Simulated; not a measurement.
# Timings for C3H6ClGa: r²SCAN, CCSD(T) and more

C3H6ClGa has 11 atoms, and is taken here as neutral and with spin multiplicity 1. A run at the CCSD(T)/def2-SVP level (122 basis functions) needed 11 s, on 2 threads of an Intel Xeon Platinum 8488C (Sapphire Rapids).

Neighbour distances include: Ga–Cl 2.17 Å, Ga–C 1.95 Å, C–C 1.35 to 1.50 Å, Ga–H 1.55 Å. Single points, computed with an electronic-structure code. Each one ran with 2 threads of an Intel Xeon Platinum 8488C (Sapphire Rapids).
- PBE0 (def2-SVPD, 173 functions; also forces): 5.4 s; energy −2502.00134 hartree, HOMO–LUMO gap 6.23 eV, dipole 2.60 D
- MP2 (def2-TZVPP, 267 functions; 17 frozen orbitals): 6.3 s; energy −2500.85123 hartree, correlation energy −0.91273 hartree
- CCSD(T) (def2-SVP, 122 functions; 17 frozen orbitals): 11 s; energy −2500.22560 hartree, correlation energy −0.82075 hartree

No ratio to PBE0/def2-SVPD is drawn for MP2/def2-TZVPP or CCSD(T)/def2-SVP, since the runs differ in settings.

Another geometry was used too. Neighbour distances include: Ga–Cl 2.09 Å, Ga–C 2.03 Å, C–C 1.33 to 1.50 Å, Ga–H 1.59 Å. Single point, run with an electronic-structure code. Settings: def2-SVP (122 functions); no search from other starts. r²SCAN-D4 took 1.5 s on 2 threads of an Intel Xeon Platinum 8488C (Sapphire Rapids). Result: energy −2502.42105 hartree.

The CCSD(T)/def2-SVP run was launched with `dft run input.yaml --threads 2 --pin off --max-ram 4350MiB --events-out events.jsonl --progress --plain --runs-dir runs`.

Times are wall-clock times, each measured once on a shared host, where other jobs can slow it. The times of the program are those of a development build of December 2026. Unless noted, its times include a search for a lower state from other starts. The results hold for the settings shown, and need not be converged.
